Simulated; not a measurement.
# B7NH8 at 3 levels of theory: results, times and hardware

B7NH8 has 16 atoms, and is taken here with a charge of −2 and with spin multiplicity 3, which need not be its ground state. A run at the PBE0-D4/def2-TZVPD level (368 basis functions) finished in 3.1 min, on 4 threads of an Intel Xeon at 2.7 GHz.

Neighbour distances: B–N 1.51 Å, B–B 1.65 to 1.86 Å, N–H 1.02 Å, B–H 1.22 to 1.23 Å. Single points, computed with an electronic-structure code. Settings: def2-TZVPD (368 functions); unrestricted; no search from other starts. Each run used 4 threads of an Intel Xeon at 2.7 GHz.
- PBE-D4 (started from an earlier run): 86 s; energy −233.21182 hartree
- r²SCAN-D4 (started from an earlier run): 2.0 min; energy −233.40405 hartree
- PBE0-D4: 3.1 min; energy −233.25302 hartree

No ratio to PBE-D4 is drawn for r²SCAN-D4 or PBE0-D4, because of different settings or a start from an earlier run. The highest filled level lies above zero in at least one run, where the extra charge is then held only by the finite basis.

The PBE0-D4 run was launched with `dft run in.yaml --threads 4 --pin off --events-out ev --progress --plain --max-ram 4787MiB`.

Times are wall-clock times, each measured once on a shared host, where other jobs can slow it. The times of the program are those of a development build of December 2026. Results belong to these settings; their convergence is not shown here.
